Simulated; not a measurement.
# How long does r²SCAN take for C130H14?

The system is a slab of composition C130H14. A run at the r²SCAN level (144 atoms, 2×2×1 k mesh) took 4.8 min, on 8 threads of an Intel Xeon Platinum 8259CL (Cascade Lake). Every run below took under five minutes.

Cell: 144 atoms, edges of 17.220, 17.220 and 18.000 Å, angles of 90°, 90° and 120°. Single points with forces, computed with an electronic-structure code. Settings: a 2×2×1 k mesh; no spin polarisation. Each one ran with 8 threads of an Intel Xeon Platinum 8259CL (Cascade Lake).
- LDA (plane waves to 420 eV with PAW): 1.8 min; gap 1.15 eV, largest force 0.612 eV/Å
- PBE (plane waves to 420 eV with PAW): 1.9 min; gap 1.17 eV, largest force 0.057 eV/Å
- r²SCAN (plane waves to 500 eV with PAW): 4.8 min; gap 1.25 eV, largest force 0.240 eV/Å

No ratio to PBE is drawn for r²SCAN, since the runs differ in settings.

The r²SCAN run was launched with `dft run input.yaml --threads 8 --pin off --max-ram 24576MiB --backend cpu --events-out ev --progress --plain --runs-dir out`.

Times are wall-clock times, each measured once on a host shared with other jobs, which makes it rough. The program was a development build of December 2026, and later builds may differ in speed. Gaps lie between the cell's highest filled and lowest empty level on the k mesh. Results belong to these settings; their convergence is not shown here.
